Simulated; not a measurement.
BGeNH at 14 levels of theory: results, times and hardware

BGeNH has 4 atoms, and is taken here as neutral and with spin multiplicity 2. A run at the CCSDT(Q)/cc-pVDZ level (60 basis functions) took 3.1 min, on 1 thread of an Arm Neoverse V1. Every run below took under five minutes.

Neighbour distances: Ge–N 1.89 Å, B–N 1.36 Å, B–H 1.20 Å. Single points, run with an electronic-structure code. Settings: unrestricted. Each run used 1 thread of an Arm Neoverse V1.

Method    Basis                   Energy (hartree)  Correlation energy (hartree)  Dipole (D)  Wall time  Notes
PBE       cc-pVDZ (60 functions)  −2156.71006       –                             –           3.3 s
revPBE    cc-pVDZ (60 functions)  −2156.95100       –                             –           3.5 s
B97M-V    cc-pVDZ (60 functions)  −2156.72731       –                             –           15 s
r²SCAN    cc-pVDZ (60 functions)  −2157.06399       –                             1.32        9.5 s      also forces
HF        cc-pVDZ (60 functions)  −2155.01245       –                             –           4.2 s
B3LYP     cc-pVDZ (60 functions)  −2157.17534       –                             –           5.5 s
PBE0      cc-pVDZ (60 functions)  −2156.75615       –                             1.30        4.7 s      also forces
ωB97M-V   cc-pVDZ (60 functions)  −2156.97741       –                             0.93        23 s       also forces
B2PLYP    cc-pVDZ (60 functions)  −2156.62555       –                             –           9.0 s      16 frozen orbitals
MP2       cc-pVDZ (60 functions)  −2155.30247       −0.29002                      –           3.9 s      11 frozen orbitals
RPA@PBE   cc-pVDZ (60 functions)  −2155.47873       −0.52299                      –           4.5 s      16 frozen orbitals
CCSD(T)   STO-3G (29 functions)   −2130.53379       −0.16496                      –           4.7 s      11 frozen orbitals
BCCD(T)   cc-pVDZ (60 functions)  −2155.34927       −0.33682                      –           29 s       16 frozen orbitals
CCSDT(Q)  cc-pVDZ (60 functions)  −2155.35279       −0.34033                      –           3.1 min    16 frozen orbitals

No ratio to PBE/cc-pVDZ is drawn for the higher levels, because of different settings or searches for a lower state. ⟨S²⟩ of the unrestricted determinant reaches 1.37, against 0.75 for a pure spin state. The T1 diagnostic reaches 0.083, so coupled cluster is less dependable here than usual.

The CCSDT(Q)/cc-pVDZ run was launched with:
    dft run in.yaml --threads 1 --pin off --events-out ev --progress --plain --max-ram 2393MiB

Times are wall-clock times, each measured once on a shared host, where other jobs can slow it. The program was a development build of December 2026, and later builds may differ in speed. Unless noted, its times include a search for a lower state from other starts. The results hold for the settings shown, and need not be converged.
